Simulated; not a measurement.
# How long does HSE06 take for W23SiS47?

The system is a supercell of composition W23SiS47. A run at the HSE06 level (71 atoms, 1×1×1 shifted k mesh) needed 20 s, on one NVIDIA H100 GPU and 4 threads of an AMD EPYC 7R13 (Zen 3). Every run below took under a minute.

Cell: 71 atoms, edges of 10.833, 10.833 and 12.165 Å, angles of 90°, 90° and 120°, 17.41 Å³ per atom. Single points with forces, run with an electronic-structure code. Settings: a 1×1×1 shifted k mesh; no spin polarisation. Each one ran with one NVIDIA H100 GPU and 4 threads of an AMD EPYC 7R13 (Zen 3).

| Method | Basis | Gap (eV) | Largest force (eV/Å) | Wall time |
| --- | --- | --- | --- | --- |
| r²SCAN | PAW (an earlier set), 500 eV | 0.61 | 0.296 | 3.3 s |
| HSE06 | PAW (an earlier set), 420 eV | 1.08 | 0.532 | 20 s |

No ratio is drawn from the two times, since the runs differ in settings.

Each time is the wall time of a single run on a shared host, where other jobs can slow it. Other jobs may have used the GPU too. The program was a development build of December 2026, and later builds may differ in speed. Gaps lie between the cell's highest filled and lowest empty level on the k mesh. Results belong to these settings; their convergence is not shown here.
